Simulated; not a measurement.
The cost of calculations on Al2Cl7

Al2Cl7 (SMILES [Cl][Al-]([Cl])([Cl])[Cl+][Al-]([Cl])([Cl])[Cl]) has 9 atoms, and is taken here with a charge of −1 and with spin multiplicity 1. A geometry optimisation at the PBE0-D4/def2-TZVPD level (408 basis functions) needed 12 min, on 4 threads of an AMD EPYC (Zen 3).

Neighbour distances at the start: Al–Cl 2.14 to 2.32 Å. Geometry optimisations, computed with an electronic-structure code. Hardware for each run: 4 threads of an AMD EPYC (Zen 3).

Method   Basis                       Energy (hartree)  Wall time
PBE-D4   def2-SVPD (237 functions)   −3704.22516       88 s
HF       6-31G* (171 functions)      −3700.84744       2.4 min
PBE0-D4  def2-TZVPD (408 functions)  −3705.77190       12 min

No ratio to PBE-D4/def2-SVPD is drawn for PBE0-D4/def2-TZVPD, since the runs differ in settings.

The PBE0-D4/def2-TZVPD run was launched with:
    dft run input.yaml --threads 4 --pin off --max-ram 10240MiB --backend cpu --events-out ev --progress --plain --runs-dir out

Each time is the wall time of a single run on a shared host, where other jobs can slow it. The program was a development build of December 2026, and later builds may differ in speed. Unless noted, its times include a search for a lower state from other starts. Results belong to these settings; their convergence is not shown here.
